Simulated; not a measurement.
# Zn5 at 8 levels of theory: results, times and hardware

Zn5 has 5 atoms, and is taken here with a charge of +1 and with spin multiplicity 2. A run at the RPA@PBE/def2-TZVP level (240 basis functions) took 17 s, on 4 threads of an Arm Neoverse V2, building on an earlier run. Every run below took under a minute.

Neighbour distances: Zn–Zn 2.62 to 2.71 Å. Single points, run with an electronic-structure code. Settings: def2-TZVP (240 functions); unrestricted; no search from other starts; started from an earlier run. Hardware for each run: 4 threads of an Arm Neoverse V2.

| Method | Energy (hartree) | Correlation energy (hartree) | Wall time | Notes |
| --- | --- | --- | --- | --- |
| PBE | −8895.45311 | – | 8.5 s | also forces |
| revPBE | −8896.18344 | – | 8.5 s |  |
| r²SCAN | −8896.69527 | – | 19 s |  |
| HF | −8888.77777 | – | 15 s |  |
| PBE0 | −8895.52609 | – | 16 s |  |
| B2PLYP | −8895.24066 | – | 21 s | 45 frozen orbitals |
| MP2 | −8890.86721 | −2.08944 | 17 s | 45 frozen orbitals |
| RPA@PBE | −8891.19136 | −2.58684 | 17 s | 45 frozen orbitals |

No ratio to PBE is drawn for the higher levels, since the runs differ in settings.

The RPA@PBE run was launched with `dft run in.yaml --threads 4 --pin off --events-out ev --progress --plain --max-ram 4787MiB`.

Times are wall-clock times, each measured once on a shared host, where other jobs can slow it. The program was a development build of December 2026, and later builds may differ in speed. Results belong to these settings; their convergence is not shown here.
